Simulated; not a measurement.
# What PBE and B3LYP cost for CH8AlClN2

CH8AlClN2 has 13 atoms, and is taken here as neutral and with spin multiplicity 1. A geometry optimisation at the B3LYP-D4/def2-SVP level (118 basis functions) took 31 s, on 2 threads of an AMD EPYC 9R14 (Zen 4). Every run below took under a minute.

Neighbour distances at the start include: Al–N 1.78 Å, Al–C 1.97 Å, Cl–H 1.31 Å, N–H 1.02 Å. No bond of normal length joins CH7AlN2 and HCl, which come within 2.13 Å. Geometry optimisation, computed with an electronic-structure code. Settings: def2-SVP (118 functions). B3LYP-D4 took 31 s on 2 threads of an AMD EPYC 9R14 (Zen 4). Result: energy −854.85643 hartree, dipole 0.50 D.

Neighbour distances at the start include: Al–N 1.79 Å, Al–C 1.97 Å, Cl–H 1.32 Å, N–H 1.02 Å. No bond of normal length joins CH7AlN2 and HCl, which come within 2.07 Å. Geometry optimisation, run with an electronic-structure code. Settings: def2-SVP (118 functions). PBE-D4 took 18 s on 2 threads of an Intel Xeon 6975P-C (Granite Rapids). Result: energy −854.28084 hartree, dipole 0.23 D.

The B3LYP-D4 run was launched with `dft run input.yaml --threads 2 --pin off --max-ram 3072MiB --backend cpu --events-out ev --progress --plain --runs-dir out`.

Times are wall-clock times, each measured once on a shared host, where other jobs can slow it. The program was a development build of December 2026, and later builds may differ in speed. Unless noted, its times include a search for a lower state from other starts. The results hold for the settings shown, and need not be converged.
